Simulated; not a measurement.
Sn4Cl4 at 6 levels of theory: results, times and hardware

Sn4Cl4 has 8 atoms, and is taken here as neutral and with spin multiplicity 1. A run at the RPA@PBE/def2-SVP level (176 basis functions) needed 16 s, on 4 threads of an Intel Xeon at 2.5 GHz, building on an earlier run. Every run below took under a minute.

Neighbour distances: Sn–Sn 2.99 to 3.33 Å, Sn–Cl 2.52 to 2.99 Å. Single points, computed with an electronic-structure code. Settings: no search from other starts; core potential; started from an earlier run. Hardware for each run: 4 threads of an Intel Xeon at 2.5 GHz.

Method     Basis                      Energy (hartree)  Correlation energy (hartree)  HOMO–LUMO gap (eV)  Wall time  Notes
PBE-D4     def2-SVP (176 functions)   −2697.02508       –                             1.80                5.0 s
r²SCAN-D4  def2-TZVP (348 functions)  −2698.61243       –                             2.02                27 s
PBE0-D4    def2-SVP (176 functions)   −2697.18950       –                             3.11                12 s
B2PLYP     def2-TZVP (348 functions)  −2697.04321       –                             –                   54 s       36 frozen orbitals
MP2        def2-SVP (176 functions)   −2692.00461       −0.91194                      –                   16 s       36 frozen orbitals
RPA@PBE    def2-SVP (176 functions)   −2692.48496       −1.49364                      –                   16 s       36 frozen orbitals

No ratio to PBE-D4/def2-SVP is drawn for the higher levels, because of different settings or a start from an earlier run.

The RPA@PBE/def2-SVP run was launched with:
    dft run in.yaml --threads 4 --pin off --events-out ev --progress --plain --max-ram 4787MiB

Times are wall-clock times, each measured once on a host shared with other jobs, which makes it rough. The times of the program are those of a development build of December 2026. The results hold for the settings shown, and need not be converged.
